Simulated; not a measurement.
# How long does r²SCAN take for Pb3TeCl4?

Pb3TeCl4 has 8 atoms, and is taken here as neutral and with spin multiplicity 3, which need not be its ground state. A run at the r²SCAN-D4/def2-TZVP level (348 basis functions) needed 3.6 min, on 4 threads of an Arm Neoverse N1, building on an earlier run.

Neighbour distances: Pb–Te 3.02 Å, Pb–Cl 2.81 to 2.86 Å. Single points, computed with an electronic-structure code. Settings: def2-TZVP (348 functions); unrestricted; no search from other starts; core potential. Each run used 4 threads of an Arm Neoverse N1.

| Method | Energy (hartree) | Wall time | Notes |
| --- | --- | --- | --- |
| PBE-D4 | −2687.17220 | 1.7 min |  |
| r²SCAN-D4 | −2688.06406 | 3.6 min | started from an earlier run |

No cost ratio is given, since the runs differ in settings.

The r²SCAN-D4 run was launched with `dft run in.yaml --threads 4 --pin off --events-out ev --progress --plain --max-ram 8704MiB`.

Times are wall-clock times, each measured once on a shared host, where other jobs can slow it. The program was a development build of December 2026, and later builds may differ in speed. Results belong to these settings; their convergence is not shown here.
